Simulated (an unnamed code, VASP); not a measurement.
# How long does r²SCAN take for Br?

The system is a crystal of composition Br. A run at the r²SCAN level (1 atom, 14×14×14 k mesh) finished in 1.7 min in VASP, with 1 MPI rank on an Intel Xeon Platinum 8481C (Sapphire Rapids).

Cell: 1 atom, space group Fm-3m, edges of 3.190 Å, angles of 60°, 22.95 Å³ per atom. Single points, run with VASP 6.6.1. Settings: a 14×14×14 k mesh; no spin polarisation. Hardware for each run: 1 MPI rank on an Intel Xeon Platinum 8481C (Sapphire Rapids).
- LDA (plane waves to 500 eV with PAW (Br)): 8.1 s; no gap, pressure 0.1 GPa
- r²SCAN (plane waves to 550 eV with PAW (Br)): 1.7 min; no gap, pressure 5.9 GPa

No cost ratio is given, since the runs differ in settings. The time of r²SCAN includes a first step with PBE, which took 21 s. A busy host probably lengthened the run of r²SCAN.

Starting cell: 1 atom, space group Fm-3m, edges of 3.664 Å, angles of 60°, 34.78 Å³ per atom. Relaxation of cell and atoms, run with the unnamed code. Further output: DOS, Bader charges, populations and fields on a grid. Settings: plane waves to 500 eV with PAW; an 11×11×11 k mesh; no spin polarisation; started from an earlier run; r²SCAN. Result: relaxed volume 26.12 Å³/atom, no gap.

Each step of the r²SCAN (VASP) run was launched with `mpirun -np 1 vasp_std > vasp.out`.

Each time is the wall time of a single run on a host shared with other jobs, which makes it rough. The results hold for the settings shown, and need not be converged.
